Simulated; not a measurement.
# Timings for C2H4GaN: r²SCANh, ωB97 and more

C2H4GaN (SMILES [GaH2][C]1=NC1) has 8 atoms, and is taken here as neutral and with spin multiplicity 3, which need not be its ground state. A run at the ωB97/ANO-RCC-VTZP level (189 basis functions) took 73 s, on 2 threads of an Intel Xeon at 2.6 GHz. Every run below took under five minutes.

Neighbour distances include: Ga–C 1.95 Å, C–N 1.26 to 1.49 Å, C–C 1.48 Å, Ga–H 1.56 Å. Single points, run with an electronic-structure code. Hardware for each run: 2 threads of an Intel Xeon at 2.6 GHz.

| Method | Basis | Energy (hartree) | Dipole (D) | Wall time | Notes |
| --- | --- | --- | --- | --- | --- |
| r²SCANh | 6-31G (62 functions) | −2057.46511 | – | 14 s | restricted open-shell |
| ωB97 | ANO-RCC-VTZP (189 functions) | −2077.27881 | 1.76 | 73 s | unrestricted; also forces |
| ωB97X-V | def2-mTZVPP (118 functions) | −2057.78798 | – | 21 s | unrestricted |

No ratio to r²SCANh/6-31G is drawn for ωB97/ANO-RCC-VTZP or ωB97X-V/def2-mTZVPP, since the runs differ in settings.

The ωB97/ANO-RCC-VTZP run was launched with `dft run in.yaml --threads 2 --pin off --events-out ev --progress --plain --max-ram 4352MiB`.

Each time is the wall time of a single run on a shared host, where other jobs can slow it. The times of the program are those of a development build of December 2026. Unless noted, its times include a search for a lower state from other starts. The results hold for the settings shown, and need not be converged.
